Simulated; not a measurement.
# What PBE and CCSD(T) cost for CoPt2

CoPt2 has 3 atoms, and is taken here as neutral and with spin multiplicity 4, which need not be its ground state. A run at the CCSD(T)/def2-TZVP level (125 basis functions) took 64 s, on 4 threads of an Arm Neoverse V2, building on an earlier run. Every run below took under five minutes.

Neighbour distances: Pt–Pt 2.54 Å, Co–Pt 2.34 Å. Single points, computed with an electronic-structure code. Settings: def2-TZVP (125 functions); unrestricted; core potential; started from an earlier run. Each one ran with 4 threads of an Arm Neoverse V2.

| Method | Energy (hartree) | Correlation energy (hartree) | Wall time | Notes |
| --- | --- | --- | --- | --- |
| BLYP-D4 | −1621.56289 | – | 7.0 s | no search from other starts |
| PBE-D4 | −1621.35544 | – | 7.0 s | no search from other starts |
| r²SCAN-D4 | −1621.56697 | – | 43 s | no search from other starts |
| BHLYP-D4 | −1621.10989 | – | 19 s | no search from other starts |
| PBE0-D4 | −1621.21600 | – | 58 s |  |
| ωB97X-V | −1621.19747 | – | 1.8 min | no search from other starts |
| PBE-QIDH | −1620.65363 | – | 22 s | 5 frozen orbitals; no search from other starts |
| RPA@PBE | −1619.95856 | −1.97670 | 5.5 s | 5 frozen orbitals; no search from other starts |
| CCSD(T) | −1619.54469 | −1.34176 | 64 s | 5 frozen orbitals; no search from other starts |

No ratio to PBE-D4 is drawn for the higher levels, because of different settings or a start from an earlier run. ⟨S²⟩ of the unrestricted determinant reaches 4.14, against 3.75 for a pure spin state. The T1 diagnostic reaches 0.064, so coupled cluster is less dependable here than usual.

The CCSD(T) run was launched with `dft run in.yaml --threads 4 --pin off --events-out ev --progress --plain --max-ram 3916MiB`.

Times are wall-clock times, each measured once on a host shared with other jobs, which makes it rough. The program was a development build of December 2026, and later builds may differ in speed. Unless noted, its times include a search for a lower state from other starts. Results belong to these settings; their convergence is not shown here.
